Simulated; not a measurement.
# How long does HSE06 take for LiIn32P32?

The system is a supercell of composition LiIn32P32 with a charge of −1 per cell. A run at the HSE06 level (65 atoms, 1×1×1 shifted k mesh) took 29 s, on one NVIDIA GB200 GPU and 8 threads of an Arm Neoverse V2. Every run below took under a minute.

Cell: 65 atoms, edges of 11.756 Å, angles of 90°, 25.00 Å³ per atom. Single point with forces, populations and analysis of states, run with an electronic-structure code. Settings: plane waves to 420 eV with PAW; a 1×1×1 shifted k mesh; no spin polarisation; symmetry off. HSE06 took 29 s on one NVIDIA GB200 GPU and 8 threads of an Arm Neoverse V2. Result: largest force 0.051 eV/Å.

At one k point in this cell, the results of HSE06 may be off.

Starting cell: 65 atoms, edges of 11.756 Å, angles of 90°, 25.00 Å³ per atom. Its atoms' positions may differ from those above. Relaxation of the atoms, run with an electronic-structure code. Further output: populations. Settings: plane waves to 420 eV with PAW; a 1×1×1 shifted k mesh; no spin polarisation; symmetry off. PBEsol took 4.1 s on one NVIDIA GB200 GPU and 8 threads of an Arm Neoverse V2. Result: gap 0.11 eV.

The HSE06 run was launched with `dft run in.yaml --threads 8 --pin off --max-ram 118750MiB --runs-dir r --events-out ev --progress --plain --backend cuda --devices 0, --max-vram 170GiB`.

Times are wall-clock times, each measured once on a host shared with other jobs, which makes it rough. Other jobs may have used the GPU too. The program was a development build of December 2026, and later builds may differ in speed. Gaps lie between the cell's highest filled and lowest empty level on the k mesh. The results hold for the settings shown, and need not be converged.
